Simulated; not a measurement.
# Mo31AlS63 at 3 levels of theory: results, times and hardware

The system is a supercell of composition Mo31AlS63 with a charge of +1 per cell. A run at the HSE06 level (95 atoms, 1×1×1 shifted k mesh) needed 2.5 min, on one NVIDIA H100 GPU and 4 threads of an AMD EPYC 7R13 (Zen 3), building on an earlier run. Every run below took under five minutes.

Cell: 95 atoms, edges of 12.489, 12.489 and 12.083 Å, angles of 90°, 90° and 120°, 17.18 Å³ per atom. Single points with forces, run with an electronic-structure code. Settings: spin-polarised; total moment held. Hardware for each run: one NVIDIA H100 GPU and 4 threads of an AMD EPYC 7R13 (Zen 3).

| Method | Basis | k mesh | Gap (eV) | Largest force (eV/Å) | Net moment (μB) | Wall time | Notes |
| --- | --- | --- | --- | --- | --- | --- | --- |
| PBE | PAW (an earlier set), 420 eV | 2×2×2 shifted | none | 0.171 | 2.00 | 43 s | started from an earlier run; also populations, field gradients and analysis of states |
| r²SCAN | PAW (an earlier set), 500 eV | 1×1×1 shifted | 0.13 | 0.252 | 2.00 | 14 s |  |
| HSE06 | PAW (an earlier set), 420 eV | 1×1×1 shifted | – | 0.585 | – | 2.5 min | started from an earlier run; also populations, field gradients and analysis of states |

No ratio to PBE is drawn for r²SCAN or HSE06, since the runs differ in settings. At one k point in this cell, the results of HSE06 may be off.

Each time is the wall time of a single run on a shared host, where other jobs can slow it. Other jobs may have used the GPU too. The times of the program are those of a development build of December 2026. With spin, its times can include a search for a lower state. Gaps lie between the cell's highest filled and lowest empty level on the k mesh. The results hold for the settings shown, and need not be converged.
